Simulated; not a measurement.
# NH5O: results and run times by method

The system is a periodic cell of composition NH5O. A run at the r²SCAN level (28 atoms, 4×4×3 k mesh) finished in 82 s, on 1 thread of an Arm Neoverse V1. Every run below took under five minutes.

Cell: 28 atoms, space group P2_12_12_1, edges of 5.085, 6.196 and 7.835 Å, angles of 90°, 8.82 Å³ per atom. Single points with forces, stress, populations and field gradients, run with an electronic-structure code. Settings: a 4×4×3 k mesh; no spin polarisation. Each run used 1 thread of an Arm Neoverse V1.

| Method | Basis | Gap (eV) | Pressure (GPa) | Largest force (eV/Å) | Wall time | Notes |
| --- | --- | --- | --- | --- | --- | --- |
| PBE | PAW, 420 eV | 4.50 | 0.0 | 0.348 | 40 s | also fields on a grid |
| PBEsol | PAW, 420 eV | 4.45 | −0.4 | 0.235 | 38 s |  |
| r²SCAN | PAW, 500 eV | 5.00 | −2.4 | 0.734 | 82 s | also fields on a grid |

No ratio to PBE is drawn for r²SCAN, since the runs differ in settings.

The r²SCAN run was launched with `dft run input.yaml --threads 1 --pin off --max-ram 2560MiB --backend cpu --events-out ev --progress --plain --runs-dir out`.

Times are wall-clock times, each measured once on a host shared with other jobs, which makes it rough. The times of the program are those of a development build of December 2026. Gaps are read on the k mesh, which can miss the band edges. Results belong to these settings; their convergence is not shown here.
